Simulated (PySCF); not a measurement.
# What OPBE and PBE0 cost for C6H5F3O

C6H5F3O (SMILES C#CC(C(C)=O)C(F)(F)F) has 15 atoms, and is taken here as neutral and with spin multiplicity 1. An NMR calculation at the PBE0/pcSseg-1 level (195 basis functions) needed 52 s in PySCF, on 1 thread of an Arm Neoverse N1. Every run below took under five minutes.

Neighbour distances: C–F 1.34 Å, C–O 1.20 Å, C–C 1.20 to 1.55 Å, C–H 1.05 to 1.10 Å. NMR calculations, run with PySCF 2.14.0 (with in-house routines). Settings: pcSseg-1 (195 functions); density fitting. Hardware for each run: 1 thread of an Arm Neoverse N1.

| Method | Mean C shielding (ppm) | Mean H shielding (ppm) | HOMO–LUMO gap (eV) | Wall time | Notes |
| --- | --- | --- | --- | --- | --- |
| OPBE | 94.5 | 28.91 | 4.00 | 65 s |  |
| PBE0 | 90.1 | 28.98 | 6.63 | 52 s | also field gradients |

No ratio is drawn from the two times, since the runs differ in settings.

Times are wall-clock times, each measured once on a shared host, where other jobs can slow it. The results hold for the settings shown, and need not be converged.
